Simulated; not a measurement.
# Timings for C2InO2: HF and r²SCAN

C2InO2 has 5 atoms, and is taken here with a charge of −1 and with spin multiplicity 3, which need not be its ground state. A run at the r²SCAN-D4/def2-SVPD level (118 basis functions) took 4.5 s, on 2 threads of an Arm Neoverse V1. Every run below took under ten seconds.

Neighbour distances: In–O 2.21 Å, In–C 2.31 to 2.71 Å, C–O 1.24 to 1.34 Å, C–C 1.45 Å. Single points, run with an electronic-structure code. Settings: unrestricted. Each one ran with 2 threads of an Arm Neoverse V1.

| Method | Basis | Energy (hartree) | Wall time | Notes |
| --- | --- | --- | --- | --- |
| r²SCAN-D4 | def2-SVPD (118 functions) | −416.56669 | 4.5 s | no search from other starts; core potential |
| HF | STO-3G (47 functions) | −5905.12859 | 2.6 s |  |

No cost ratio is given, since the runs differ in settings. ⟨S²⟩ of the unrestricted determinant reaches 2.23, against 2.00 for a pure spin state.

The r²SCAN-D4/def2-SVPD run was launched with `dft run input.yaml --threads 2 --pin off --max-ram 4350MiB --events-out events.jsonl --progress --plain --runs-dir runs`.

Times are wall-clock times, each measured once on a host shared with other jobs, which makes it rough. The program was a development build of December 2026, and later builds may differ in speed. Unless noted, its times include a search for a lower state from other starts. Results belong to these settings; their convergence is not shown here.
